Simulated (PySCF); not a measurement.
# The cost of calculations on C3H11PSi2

C3H11PSi2 (SMILES C=CC[SiH]([SiH3])P) has 17 atoms, and is taken here as neutral and with spin multiplicity 1. An NMR calculation at the PBE0/IGLO-II level (237 basis functions) finished in 27 s in PySCF, on 1 thread of an AMD EPYC 7B13 (Zen 3). Every run below took under a minute.

Neighbour distances include: Si–P 2.25 Å, Si–Si 2.33 Å, Si–C 1.93 Å, C–C 1.32 to 1.48 Å. NMR calculations, run with PySCF 2.14.0 (with in-house routines). Settings: density fitting. Each run used 1 thread of an AMD EPYC 7B13 (Zen 3).
- B3LYP (pcSseg-1, 178 functions): 14 s; mean C shielding 85.5 ppm, mean H shielding 28.60 ppm, HOMO–LUMO gap 6.33 eV
- PBE0 (IGLO-II, 237 functions): 27 s; mean C shielding 94.0 ppm, mean H shielding 28.63 ppm, HOMO–LUMO gap 6.73 eV
- X3LYP (pcSseg-1, 178 functions; also field gradients): 22 s; mean C shielding 85.7 ppm, mean H shielding 28.58 ppm, HOMO–LUMO gap 6.45 eV

No ratio to B3LYP/pcSseg-1 is drawn for PBE0/IGLO-II or X3LYP/pcSseg-1, since the runs differ in settings.

Each time is the wall time of a single run on a host shared with other jobs, which makes it rough. Results belong to these settings; their convergence is not shown here.
